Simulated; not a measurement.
CH5BS at 8 levels of theory: results, times and hardware

CH5BS has 8 atoms, and is taken here with a charge of +1 and with spin multiplicity 2. A run at the CCSD(T)/def2-TZVPP level (174 basis functions) finished in 89 s, on 2 threads of an Arm Neoverse V1. Every run below took under five minutes.

Neighbour distances include: C–S 1.81 Å, B–C 1.55 Å, S–H 1.34 Å, C–H 1.10 Å. Single points, run with an electronic-structure code. Settings: unrestricted. Each run used 2 threads of an Arm Neoverse V1.

Method     Basis                       Energy (hartree)  Correlation energy (hartree)  Wall time  Notes
PBE-D4     def2-TZVPP (174 functions)  −463.54642        –                             3.7 s
r²SCAN-D4  def2-TZVPP (174 functions)  −463.74877        –                             7.5 s
B3LYP-D4   def2-TZVPP (174 functions)  −463.85482        –                             3.8 s
PBE0-D4    def2-TZVPP (174 functions)  −463.59485        –                             3.5 s
ωB97M-V    def2-TZVPP (174 functions)  −463.74911        –                             13 s
B2PLYP     def2-TZVPP (174 functions)  −463.62427        –                             6.0 s      7 frozen orbitals
MP2        def2-QZVPP (334 functions)  −463.16164        −0.44309                      17 s       7 frozen orbitals
CCSD(T)    def2-TZVPP (174 functions)  −463.18434        −0.48034                      89 s       7 frozen orbitals

No ratio to PBE-D4/def2-TZVPP is drawn for the higher levels, because of different settings or searches for a lower state.

The CCSD(T)/def2-TZVPP run was launched with:
    dft run in.yaml --threads 2 --pin off --events-out ev --progress --plain --max-ram 4352MiB

Each time is the wall time of a single run on a host shared with other jobs, which makes it rough. The times of the program are those of a development build of December 2026. Unless noted, its times include a search for a lower state from other starts. The results hold for the settings shown, and need not be converged.
